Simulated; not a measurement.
How long does RPA@HF take for CH7BO2Si?

CH7BO2Si (SMILES CB(O)[SiH2]O) has 12 atoms, and is taken here as neutral and with spin multiplicity 3, which need not be its ground state. A run at the RPA@HF/ANO-RCC-VTZP level (252 basis functions) finished in 2.2 min, on 4 threads of an Arm Neoverse V1. Every run below took under five minutes.

Neighbour distances include: Si–O 1.67 Å, B–Si 2.04 Å, B–O 1.36 Å, B–C 1.56 Å. Single points, computed with an electronic-structure code. Settings: unrestricted. Hardware for each run: 4 threads of an Arm Neoverse V1.

Method  Basis                         Energy (hartree)  Correlation energy (hartree)  Wall time  Notes
B97     STO-3G (36 functions)         −500.62363        –                             2.6 s
RPA@HF  ANO-RCC-VTZP (252 functions)  −507.11862        −1.05900                      2.2 min    9 frozen orbitals

No ratio is drawn from the two times, since the runs differ in settings.

The RPA@HF/ANO-RCC-VTZP run was launched with:
    dft run in.yaml --threads 4 --pin off --events-out ev --progress --plain --max-ram 10444MiB

Times are wall-clock times, each measured once on a host shared with other jobs, which makes it rough. The program was a development build of December 2026, and later builds may differ in speed. Unless noted, its times include a search for a lower state from other starts. Results belong to these settings; their convergence is not shown here.
